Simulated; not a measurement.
# Timings for C2H3BO: B3LYP and PBE0

C2H3BO (SMILES BC1=CO1) has 7 atoms, and is taken here as neutral and with spin multiplicity 1. A geometry optimisation at the PBE0-D4/def2-TZVP level (142 basis functions) needed 59 s, on 2 threads of an Arm Neoverse V2. Every run below took under a minute.

Neighbour distances at the start include: C–O 1.30 to 1.70 Å, C–C 1.31 Å, B–C 1.46 Å, C–H 1.07 Å. Geometry optimisations, computed with an electronic-structure code.

| Method | Basis | Energy (hartree) | Dipole (D) | Wall time | Hardware |
| --- | --- | --- | --- | --- | --- |
| B3LYP-D4 | cc-pVDZ (71 functions) | −177.98588 | 2.21 | 26 s | 1 thread, Arm Neoverse V1 |
| PBE0-D4 | def2-TZVP (142 functions) | −177.86601 | 3.42 | 59 s | 2 threads, Arm Neoverse V2 |

No cost ratio is given, since the runs differ in hardware and settings.

The PBE0-D4/def2-TZVP run was launched with `dft run in.yaml --threads 2 --pin off --events-out ev --progress --plain --max-ram 4352MiB`.

Each time is the wall time of a single run on a shared host, where other jobs can slow it. The times of the program are those of a development build of December 2026. Unless noted, its times include a search for a lower state from other starts. Results belong to these settings; their convergence is not shown here.
